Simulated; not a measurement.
# CNb at 10 levels of theory: results, times and hardware

CNb has 2 atoms, and is taken here as neutral and with spin multiplicity 4, which need not be its ground state. A run at the CCSD(T)/def2-QZVPP level (138 basis functions) needed 27 s, on one NVIDIA H100 GPU and 2 threads of an AMD EPYC 7R13 (Zen 3).

Neighbour distances: Nb–C 1.69 Å. Single points, computed with an electronic-structure code. Settings: def2-QZVPP (138 functions); unrestricted; core potential.

| Method | Energy (hartree) | Correlation energy (hartree) | Wall time | Hardware | Notes |
| --- | --- | --- | --- | --- | --- |
| BLYP | −94.83743 | – | 6.5 s | 1 × NVIDIA H100 + 2 threads, AMD EPYC 7R13 (Zen 3) |  |
| PBE | −94.84098 | – | 8.0 s | 1 × NVIDIA H100 + 2 threads, AMD EPYC 7R13 (Zen 3) |  |
| B97M-V | −94.87442 | – | 13 s | 1 × NVIDIA H100 + 2 threads, AMD EPYC 7R13 (Zen 3) |  |
| r²SCAN | −94.87658 | – | 8.5 s | 1 × NVIDIA H100 + 2 threads, AMD EPYC 7R13 (Zen 3) |  |
| HF | −94.06675 | – | 13 s | 1 thread, AMD EPYC 7R13 (Zen 3) |  |
| B3LYP | −94.88507 | – | 6.0 s | 1 × NVIDIA H100 + 2 threads, AMD EPYC 7R13 (Zen 3) |  |
| PBE0 | −94.80561 | – | 7.0 s | 1 × NVIDIA H100 + 2 threads, AMD EPYC 7R13 (Zen 3) |  |
| ωB97M-V | −94.74934 | – | 7.0 s | 1 × NVIDIA H100 + 2 threads, AMD EPYC 7R13 (Zen 3) |  |
| B2PLYP | −94.67204 | – | 6.5 s | 1 × NVIDIA H100 + 2 threads, AMD EPYC 7R13 (Zen 3) | 5 frozen orbitals |
| CCSD(T) | −94.35609 | −0.28934 | 27 s | 1 × NVIDIA H100 + 2 threads, AMD EPYC 7R13 (Zen 3) | 5 frozen orbitals |

No ratio to PBE is drawn for the higher levels, because of searches for a lower state. ⟨S²⟩ of the unrestricted determinant reaches 4.16, against 3.75 for a pure spin state. The T1 diagnostic reaches 0.081, so coupled cluster is less dependable here than usual.

The CCSD(T) run was launched with `dft run in.yaml --threads 2 --pin off --events-out ev --progress --plain --max-ram 24576MiB --backend cuda --devices 0, --max-vram 18GiB`.

Each time is the wall time of a single run on a shared host, where other jobs can slow it. Other jobs may have used the GPU too. The program was a development build of December 2026, and later builds may differ in speed. Unless noted, its times include a search for a lower state from other starts. The results hold for the settings shown, and need not be converged.
